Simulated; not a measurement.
# How long does CCSD(T) take for C5H3N2?

C5H3N2 (SMILES C=C[C-](C#N)C#N) has 10 atoms, and is taken here with a charge of −1 and with spin multiplicity 1. A run at the CCSD(T)/def2-SVPD level (164 basis functions) took 44 s, on 4 threads of an Arm Neoverse V1.

Neighbour distances: C–N 1.18 Å, C–C 1.37 to 1.45 Å, C–H 1.10 Å. Single points, computed with an electronic-structure code. Each run used 4 threads of an Arm Neoverse V1.
- MP2 (def2-TZVPPD, 310 functions; 7 frozen orbitals): 7.8 s; energy −301.25916 hartree, correlation energy −1.17292 hartree
- CCSD(T) (def2-SVPD, 164 functions; 7 frozen orbitals): 44 s; energy −300.83157 hartree, correlation energy −1.07860 hartree

No cost ratio is given, since the runs differ in settings.

Another geometry was used too. Neighbour distances: C–N 1.16 Å, C–C 1.34 to 1.43 Å, C–H 1.08 to 1.09 Å. Single point, computed with an electronic-structure code. Settings: def2-SVPD (164 functions); no search from other starts. r²SCAN-D4 took 2.1 s on 4 threads of an Arm Neoverse V1. Result: energy −301.45597 hartree.

The CCSD(T)/def2-SVPD run was launched with `dft run input.yaml --threads 4 --pin off --max-ram 7830MiB --events-out events.jsonl --progress --plain --runs-dir runs`.

Times are wall-clock times, each measured once on a host shared with other jobs, which makes it rough. The times of the program are those of a development build of December 2026. Unless noted, its times include a search for a lower state from other starts. The results hold for the settings shown, and need not be converged.
